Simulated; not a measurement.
# What HF and r²SCAN cost for GaSiH4OF

GaSiH4OF (SMILES [OH][Ga]([F])[SiH3]) has 8 atoms, and is taken here as neutral and with spin multiplicity 1. A run at the r²SCAN-D4/def2-SVP level (98 basis functions) finished in 5.4 s, on 1 thread of an Arm Neoverse N1. Every run below took under ten seconds.

Neighbour distances include: Ga–Si 2.39 Å, Ga–F 1.80 Å, Ga–O 1.74 Å, Si–H 1.47 Å. Single points, computed with an electronic-structure code. Each run used 1 thread of an Arm Neoverse N1.
- r²SCAN-D4 (def2-SVP, 98 functions; no search from other starts): 5.4 s; energy −2391.29604 hartree, HOMO–LUMO gap 5.81 eV
- HF (STO-3G, 41 functions): 0.71 s; energy −2360.70426 hartree

No ratio is drawn from the two times, since the runs differ in settings.

The r²SCAN-D4/def2-SVP run was launched with `dft run input.yaml --threads 1 --pin off --max-ram 2610MiB --events-out events.jsonl --progress --plain --runs-dir runs`.

Each time is the wall time of a single run on a host shared with other jobs, which makes it rough. The times of the program are those of a development build of December 2026. Unless noted, its times include a search for a lower state from other starts. Results belong to these settings; their convergence is not shown here.
